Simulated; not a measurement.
# Timings for C5H5FOS: r²SCAN and PBE0

C5H5FOS (SMILES CC1=CC(F)OC1=S) has 13 atoms, and is taken here as neutral and with spin multiplicity 3, which need not be its ground state. A run at the PBE0/def2-SVPD level (213 basis functions) finished in 16 s, on 4 threads of an Arm Neoverse V1.

Neighbour distances include: C–S 1.63 Å, C–F 1.37 Å, C–O 1.36 to 1.42 Å, C–C 1.34 to 1.50 Å. Single point, run with an electronic-structure code. Settings: def2-SVPD (213 functions); unrestricted. PBE0 took 16 s on 4 threads of an Arm Neoverse V1. Result: energy −765.78122 hartree.

Another geometry was used too. Neighbour distances include: C–S 1.62 Å, C–F 1.37 Å, C–O 1.35 to 1.40 Å, C–C 1.34 to 1.50 Å. Single point, run with an electronic-structure code. Settings: def2-SVP (141 functions); unrestricted; no search from other starts. r²SCAN-D4 took 4.5 s on 4 threads of an Arm Neoverse V1. Result: energy −766.07364 hartree.

The PBE0/def2-SVPD run was launched with `dft run input.yaml --threads 4 --pin off --max-ram 7830MiB --events-out events.jsonl --progress --plain --runs-dir runs`.

Each time is the wall time of a single run on a host shared with other jobs, which makes it rough. The program was a development build of December 2026, and later builds may differ in speed. Unless noted, its times include a search for a lower state from other starts. Results belong to these settings; their convergence is not shown here.
